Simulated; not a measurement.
# TaIn31O48 at 3 levels of theory: results, times and hardware

The system is a supercell of composition TaIn31O48. A run at the HSE06 level (80 atoms, 1×1×1 k mesh) took 2.6 min, on 8 threads of an Intel Xeon 6975P-C (Granite Rapids), building on an earlier run. Every run below took under five minutes.

Cell: 80 atoms, edges of 10.289 Å, angles of 90°, 13.61 Å³ per atom. Single points with forces, run with an electronic-structure code. Settings: no spin polarisation. Hardware for each run: 8 threads of an Intel Xeon 6975P-C (Granite Rapids).

| Method | Basis | k mesh | Gap (eV) | Largest force (eV/Å) | Wall time | Notes |
| --- | --- | --- | --- | --- | --- | --- |
| PBE | PAW (an earlier set), 420 eV | 2×2×2 shifted | 1.21 | 0.052 | 21 s | started from an earlier run; also populations and analysis of states |
| r²SCAN | PAW (an earlier set), 500 eV | 1×1×1 | 2.41 | 0.110 | 10 s |  |
| HSE06 | PAW (an earlier set), 420 eV | 1×1×1 | 2.66 | 0.230 | 2.6 min | started from an earlier run; also populations and analysis of states |

No ratio to PBE is drawn for r²SCAN or HSE06, since the runs differ in settings. At one k point in this cell, the results of HSE06 may be off.

The HSE06 run was launched with `dft run input.yaml --threads 8 --pin off --max-ram 19783MiB --backend cpu --events-out ev --progress --plain --runs-dir out`.

Each time is the wall time of a single run on a host shared with other jobs, which makes it rough. The program was a development build of December 2026, and later builds may differ in speed. Gaps lie between the cell's highest filled and lowest empty level on the k mesh. The results hold for the settings shown, and need not be converged.
